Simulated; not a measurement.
CH4AlF3O: results and run times by method

CH4AlF3O (SMILES C[OH+][Al-]([F])([F])[F]) has 10 atoms, and is taken here as neutral and with spin multiplicity 1. A run at the CCSD(T)/def2-TZVPP level (253 basis functions) needed 4.0 min, on 4 threads of an Arm Neoverse V2.

Neighbour distances include: Al–F 1.65 to 1.66 Å, Al–O 1.91 Å, C–O 1.44 Å, O–H 0.96 Å. Single points, run with an electronic-structure code. Hardware for each run: 4 threads of an Arm Neoverse V2.

Method     Basis                       Energy (hartree)  Correlation energy (hartree)  HOMO–LUMO gap (eV)  Dipole (D)  Wall time  Notes
LDA        def2-TZVPP (253 functions)  −654.28338        –                             7.05                –           1.1 s
BLYP-D4    def2-TZVPP (253 functions)  −658.11988        –                             6.91                –           1.9 s
B97M-V     def2-TZVPP (253 functions)  −657.96749        –                             7.85                –           8.0 s
r²SCAN-D4  def2-TZVPP (253 functions)  −657.95384        –                             8.10                6.02        4.3 s      also forces
HSE06-D4   def2-TZVPP (253 functions)  −657.60664        –                             9.20                –           3.0 s
PBE0-D4    def2-TZVPP (253 functions)  −657.63103        –                             9.99                –           2.8 s
ωB97X-V    def2-TZVPP (253 functions)  −657.98048        –                             14.55               –           7.5 s
B2PLYP     def2-TZVPP (253 functions)  −657.81036        –                             –                   –           5.5 s      10 frozen orbitals
MP2        def2-QZVPP (475 functions)  −657.16070        −1.36411                      –                   –           21 s       10 frozen orbitals
RPA@PBE    def2-TZVPP (253 functions)  −657.60514        −1.90824                      –                   –           6.0 s      10 frozen orbitals
CCSD(T)    def2-TZVPP (253 functions)  −657.07435        −1.30663                      –                   –           4.0 min    10 frozen orbitals

At the same numerical settings on the same kind of machine, B2PLYP/def2-TZVPP took about 4.8 times as long as LDA/def2-TZVPP, RPA@PBE/def2-TZVPP about 5.2 times and CCSD(T)/def2-TZVPP about 210 times. No ratio to LDA/def2-TZVPP is drawn for r²SCAN-D4/def2-TZVPP or MP2/def2-QZVPP, since the runs differ in settings.

The CCSD(T)/def2-TZVPP run was launched with:
    dft run in.yaml --threads 4 --pin off --events-out ev --progress --plain --max-ram 10444MiB

Times are wall-clock times, each measured once on a host shared with other jobs, which makes it rough. The program was a development build of December 2026, and later builds may differ in speed. Unless noted, its times include a search for a lower state from other starts. Results belong to these settings; their convergence is not shown here.
